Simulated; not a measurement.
# How long does r²SCANh take for CH2InNOSe?

CH2InNOSe has 7 atoms, and is taken here with a charge of +1 and with spin multiplicity 2. A run at the r²SCANh-D3(BJ)-ATM/ANO-RCC-VTZP level (229 basis functions) needed 7.5 min, on 4 threads of an Arm Neoverse V1. Every run below took under ten minutes.

Neighbour distances include: In–Se 2.48 Å, In–O 2.18 Å, In–N 2.08 Å, In–C 2.39 Å. Single points with forces, run with an electronic-structure code. Settings: unrestricted. Each one ran with 4 threads of an Arm Neoverse V1.
- r²SCANh-D3(BJ)-ATM (ANO-RCC-VTZP, 229 functions): 7.5 min; energy −8479.84504 hartree
- ωB97 (def2-mTZVP, 140 functions; core potential): 2.3 min; energy −2760.85941 hartree

No cost ratio is given, since the runs differ in settings.

The r²SCANh-D3(BJ)-ATM/ANO-RCC-VTZP run was launched with `dft run in.yaml --threads 4 --pin off --events-out ev --progress --plain --max-ram 10444MiB`.

Times are wall-clock times, each measured once on a host shared with other jobs, which makes it rough. The times of the program are those of a development build of December 2026. Unless noted, its times include a search for a lower state from other starts. The results hold for the settings shown, and need not be converged.
